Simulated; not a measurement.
# Timings for CH5N2O: HF and r²SCAN

CH5N2O (SMILES NC(N)[O-]) has 9 atoms, and is taken here with a charge of −1 and with spin multiplicity 1. A run at the r²SCAN-D4/def2-SVPD level (123 basis functions) took 2.1 s, on 2 threads of an Arm Neoverse V1. Every run below took under ten seconds.

Neighbour distances: C–O 1.27 Å, C–N 1.50 to 1.55 Å, N–H 1.02 Å, C–H 1.14 Å. Single points, run with an electronic-structure code. Hardware for each run: 2 threads of an Arm Neoverse V1.
- r²SCAN-D4 (def2-SVPD, 123 functions; no search from other starts): 2.1 s; energy −225.57246 hartree
- HF (STO-3G, 25 functions): 0.12 s; energy −221.38119 hartree

No cost ratio is given, since the runs differ in settings.

The r²SCAN-D4/def2-SVPD run was launched with `dft run input.yaml --threads 2 --pin off --max-ram 4350MiB --events-out events.jsonl --progress --plain --runs-dir runs`.

Each time is the wall time of a single run on a shared host, where other jobs can slow it. The program was a development build of December 2026, and later builds may differ in speed. Unless noted, its times include a search for a lower state from other starts. Results belong to these settings; their convergence is not shown here.
